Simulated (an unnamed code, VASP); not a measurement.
# What HSE06 cost for BaH4

The system is a crystal of composition BaH4. A run at the HSE06 level (5 atoms, 6×6×6 k mesh) needed 15 min in the unnamed code, on 1 thread of an Arm Neoverse N1.

Cell: 5 atoms, space group R-3m, edges of 4.416 Å, angles of 62.5°, 12.86 Å³ per atom. Single points, run with the unnamed code. Settings: no spin polarisation.

| Method | Basis | k mesh | Gap (eV) | Pressure (GPa) | Largest force (eV/Å) | Wall time | Hardware | Notes |
| --- | --- | --- | --- | --- | --- | --- | --- | --- |
| LDA | PAW, 420 eV | 5×5×5 | 2.44 | −2.7 | 0.772 | 2.1 s | 2 threads, AMD EPYC 7R43 (Zen 3) | also forces, stress and bands on a path |
| revPBE | PAW, 420 eV | 5×5×5 | 2.86 | 1.1 | 0.211 | 2.4 s | 2 threads, AMD EPYC 7R43 (Zen 3) | also forces, stress and bands on a path |
| r²SCAN | PAW, 500 eV | 6×6×6 | 3.09 | – | – | 5.7 s | 1 thread, Intel Xeon Platinum 8488C (Sapphire Rapids) | started from an earlier run; also analysis of states |
| HSE06 | PAW, 420 eV | 6×6×6 | 3.64 | −0.4 | 0.281 | 15 min | 1 thread, Arm Neoverse N1 | also forces, stress, bands on a path, DOS, populations and fields on a grid |

No ratio to LDA is drawn for r²SCAN or HSE06, since the runs differ in hardware and settings.

The cell is the same as above. Single points with forces and stress, computed with VASP 6.6.1. Settings: a 6×6×6 k mesh; no spin polarisation.

| Method | Basis | Gap (eV) | Pressure (GPa) | Largest force (eV/Å) | Notes |
| --- | --- | --- | --- | --- | --- |
| PBE | PAW (Ba_sv, H), 500 eV | 2.49 | 0.3 | 0.018 |  |
| r²SCAN | PAW (Ba_sv, H), 520 eV | 2.94 | 0.0 | 0.288 | also fields on a grid |
| HSE06 | PAW (Ba_sv, H), 400 eV | 3.50 | −0.4 | 0.262 |  |

The HSE06 (unnamed code) run was launched with `dft run input.yaml --threads 1 --pin off --max-ram 2560MiB --backend cpu --events-out ev --progress --plain --runs-dir out`.

Times are wall-clock times, each measured once on a shared host, where other jobs can slow it. The times of the unnamed code are those of a development build of December 2026. Gaps are read on the k mesh, which can miss the band edges. The results hold for the settings shown, and need not be converged.
